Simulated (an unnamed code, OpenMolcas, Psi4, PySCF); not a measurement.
# InCl3 at 20 levels of theory: results, times and hardware

InCl3 has 4 atoms, and is taken here as neutral and with spin multiplicity 1. A run at the CCSD(T)/def2-QZVPP level (273 basis functions) took 8.9 s in the unnamed code, on one NVIDIA H100 GPU and 2 threads of an AMD EPYC 7R13 (Zen 3).

Neighbour distances: In–Cl 2.32 Å. Single points, run with the unnamed code. Settings: core potential.

| Method | Basis | Energy (hartree) | Correlation energy (hartree) | HOMO–LUMO gap (eV) | Wall time | Hardware | Notes |
| --- | --- | --- | --- | --- | --- | --- | --- |
| BLYP-D4 | def2-TZVP | −1570.88957 | – | 3.91 | 1.2 s | 4 threads, Arm Neoverse V1 | no search from other starts; started from an earlier run |
| PBE-D4 | def2-TZVP | −1570.37503 | – | 4.03 | 1.1 s | 4 threads, Arm Neoverse V1 | no search from other starts; started from an earlier run |
| B97M-V | def2-TZVP | −1570.57940 | – | 4.63 | 4.2 s | 4 threads, Arm Neoverse V1 | no search from other starts; started from an earlier run |
| r²SCAN-D4 | def2-TZVP | −1570.91604 | – | 4.58 | 2.8 s | 4 threads, Arm Neoverse V1 | no search from other starts; started from an earlier run |
| HF | def2-TZVP | −1567.91918 | – | 13.13 | 1.1 s | 4 threads, Arm Neoverse V1 | no search from other starts; started from an earlier run |
| HSE06-D4 | def2-TZVP | −1570.45998 | – | 5.56 | 1.8 s | 4 threads, Arm Neoverse V1 | no search from other starts; started from an earlier run |
| r²SCAN0-D4 | def2-TZVP | −1570.87240 | – | 6.68 | 3.3 s | 4 threads, Arm Neoverse V1 | no search from other starts; started from an earlier run |
| r²SCANh-D4 | def2-TZVP | −1570.89808 | – | 5.42 | 3.3 s | 4 threads, Arm Neoverse V1 | no search from other starts; started from an earlier run |
| PBE-QIDH | def2-TZVPP (157 functions) | −1570.02699 | – | – | 5.1 s | 2 threads, AMD EPYC 7R13 (Zen 3) |  |
| MP2 | def2-TZVP | −1568.73684 | −0.81765 | – | 1.4 s | 4 threads, Arm Neoverse V1 | 19 frozen orbitals; no search from other starts; started from an earlier run |
| RPA@PBE | def2-TZVP | −1569.13408 | −1.27612 | – | 2.6 s | 4 threads, Arm Neoverse V1 | 19 frozen orbitals; no search from other starts; started from an earlier run |
| CCSD(T) | def2-TZVP | −1568.81195 | – | – | 4.9 s | 1 × NVIDIA H100 + 2 threads, AMD EPYC 7R13 (Zen 3) |  |
| CCSD(T) | def2-QZVPP (273 functions) | −1569.09130 | – | – | 8.9 s | 1 × NVIDIA H100 + 2 threads, AMD EPYC 7R13 (Zen 3) |  |

No ratio to PBE-D4/def2-TZVP is drawn for the higher levels, because of different hardware or settings or a start from an earlier run.

Another geometry was used too. Neighbour distances: In–Cl 2.29 Å. Single points, computed with Psi4 1.11. Settings: def2-SVP (80 functions); core potential. Each run used 1 thread of an Intel Xeon at 2.5 GHz (Skylake/Cascade Lake).

| Method | Energy (hartree) | Correlation energy (hartree) | HOMO–LUMO gap (eV) | Notes |
| --- | --- | --- | --- | --- |
| PBE | −1569.87647 | – | 4.18 | also forces |
| M06-L | −1570.60902 | – | 4.70 | also forces |
| HF | −1567.43676 | – | 13.43 | also forces |
| B3LYP | −1570.54757 | – | 5.91 | also forces |
| DSD-PBEP86 | −1568.96638 | – | – | 19 frozen orbitals; density fitting for correlation |
| MP2 | −1567.90448 | −0.46772 | – | 19 frozen orbitals |
| MP3 | −1567.93967 | −0.50291 | – | 19 frozen orbitals |
| CCSD(T) | −1567.95374 | −0.51698 | – | 19 frozen orbitals |

MP2 gives 90 % of the correlation energy of CCSD(T).

The geometry is the same as just above. Single points, computed with PySCF 2.14.0. Settings: def2-SVP (80 functions); core potential. Each one ran with 1 thread of an Arm Neoverse V1.

| Method | Energy (hartree) | Correlation energy (hartree) | HOMO–LUMO gap (eV) | Notes |
| --- | --- | --- | --- | --- |
| PBE | −1569.87647 | – | 4.18 |  |
| r²SCAN | −1570.43347 | – | 4.75 |  |
| PBE0 | −1569.99335 | – | 6.50 |  |
| B2PLYP | −1569.73001 | – | – | 19 frozen orbitals |
| CCSD(T) | −1567.95374 | −0.51698 | – | 19 frozen orbitals |

The geometry is the same as just above. Single points, run with OpenMolcas 26.06. Settings: def2-SVP (80 functions); core potential. Each one ran with 1 thread of an Arm Neoverse V2.

| Method | Energy (hartree) | Correlation energy (hartree) | HOMO–LUMO gap (eV) | Notes |
| --- | --- | --- | --- | --- |
| PBE | −1569.87648 | – | 4.18 | also forces |
| r²SCAN | −1570.43337 | – | 4.75 | also forces |
| HF | −1567.43676 | – | 13.43 | also forces |
| PBE0 | −1569.99335 | – | 6.50 | also forces |
| B2PLYP | −1569.73001 | – | – | 19 frozen orbitals |
| MP2 | −1567.90448 | −0.46772 | – | 19 frozen orbitals |
| CCSD(T) | −1567.95374 | −0.51698 | – | 19 frozen orbitals |

MP2 gives 90 % of the correlation energy of CCSD(T).

The CCSD(T)/def2-SVP (OpenMolcas) run was launched with `pymolcas job.input > job.log`.

Times are wall-clock times, each measured once on a shared host, where other jobs can slow it. Other jobs may have used the GPU too. The times of the unnamed code are those of a development build of December 2026. Unless noted, its times include a search for a lower state from other starts. The results hold for the settings shown, and need not be converged.
